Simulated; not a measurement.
# The cost of calculations on C4H7F3OSi

C4H7F3OSi (SMILES C[SiH2]C(C=O)C(F)(F)F) has 16 atoms, and is taken here as neutral and with spin multiplicity 1. A run at the CCSD(T)/def2-SVP level (165 basis functions) finished in 4.2 min, on 2 threads of an Intel Xeon at 2.5 GHz (Skylake/Cascade Lake). Every run below took under five minutes.

Neighbour distances include: Si–C 1.87 to 1.94 Å, C–F 1.34 to 1.35 Å, C–O 1.21 Å, C–C 1.51 Å. Single points, run with an electronic-structure code. Each one ran with 2 threads of an Intel Xeon at 2.5 GHz (Skylake/Cascade Lake).
- MP2 (def2-TZVPP, 388 functions; 13 frozen orbitals): 67 s; energy −819.66657 hartree, correlation energy −1.75375 hartree
- CCSD(T) (def2-SVP, 165 functions; 13 frozen orbitals): 4.2 min; energy −818.63955 hartree, correlation energy −1.46831 hartree

No ratio is drawn from the two times, since the runs differ in settings.

Another geometry was used too. Neighbour distances include: Si–C 1.89 to 1.95 Å, C–F 1.34 to 1.35 Å, C–O 1.20 Å, C–C 1.48 to 1.50 Å. Single point, computed with an electronic-structure code. Settings: def2-SVP (165 functions); no search from other starts. r²SCAN-D4 took 7.8 s on 2 threads of an Intel Xeon at 2.5 GHz (Skylake/Cascade Lake). Result: energy −820.12562 hartree, HOMO–LUMO gap 4.44 eV.

The CCSD(T)/def2-SVP run was launched with `dft run input.yaml --threads 2 --pin off --max-ram 5220MiB --events-out events.jsonl --progress --plain --runs-dir runs`.

Times are wall-clock times, each measured once on a shared host, where other jobs can slow it. The times of the program are those of a development build of December 2026. Unless noted, its times include a search for a lower state from other starts. Results belong to these settings; their convergence is not shown here.
